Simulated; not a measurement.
CFO2: results and run times by method

CFO2 (SMILES O=C([O-])F) has 4 atoms, and is taken here with a charge of −1 and with spin multiplicity 1. A run at the CCSD(T)/def2-TZVPPD level (157 basis functions) finished in 8.0 s, on 2 threads of an Intel Xeon Platinum 8259CL (Cascade Lake). Every run below took under five minutes.

Neighbour distances at the start: C–F 1.47 Å, C–O 1.22 Å. Geometry optimisations, run with an electronic-structure code. Settings: def2-TZVPPD (157 functions).

Method     Energy (hartree)  Correlation energy (hartree)  Wall time  Hardware                                                 Notes
PBE-D4     −288.33865        –                             6.1 s      2 threads, Intel Xeon 6975P-C (Granite Rapids)
r²SCAN-D4  −288.48739        –                             8.3 s      2 threads, Intel Xeon 6975P-C (Granite Rapids)
B3LYP-D4   −288.62346        –                             7.4 s      2 threads, Intel Xeon 6975P-C (Granite Rapids)
B2PLYP     −288.44545        –                             24 s       2 threads, Intel Xeon 6975P-C (Granite Rapids)           4 frozen orbitals
MP2        −288.10609        −0.88402                      65 s       2 threads, Intel Xeon at 2.5 GHz (Skylake/Cascade Lake)  4 frozen orbitals

No ratio to PBE-D4 is drawn for the higher levels, because of different hardware or settings or possibly different numbers of steps.

The geometry is the same as at the start above. Single points, computed with an electronic-structure code. Settings: def2-TZVPPD (157 functions). Hardware for each run: 2 threads of an Intel Xeon Platinum 8259CL (Cascade Lake).

Method   Energy (hartree)  Correlation energy (hartree)  Wall time  Notes
PBE-D4   −288.33709        –                             1.1 s
CCSD(T)  −288.13422        −0.90994                      8.0 s      4 frozen orbitals

At the same numerical settings on the same kind of machine, CCSD(T) took about 7.0 times as long as PBE-D4.

The CCSD(T) run was launched with:
    dft run in.yaml --threads 2 --pin off --events-out ev --progress --plain --max-ram 5222MiB

Times are wall-clock times, each measured once on a shared host, where other jobs can slow it. The program was a development build of December 2026, and later builds may differ in speed. Unless noted, its times include a search for a lower state from other starts. The results hold for the settings shown, and need not be converged.
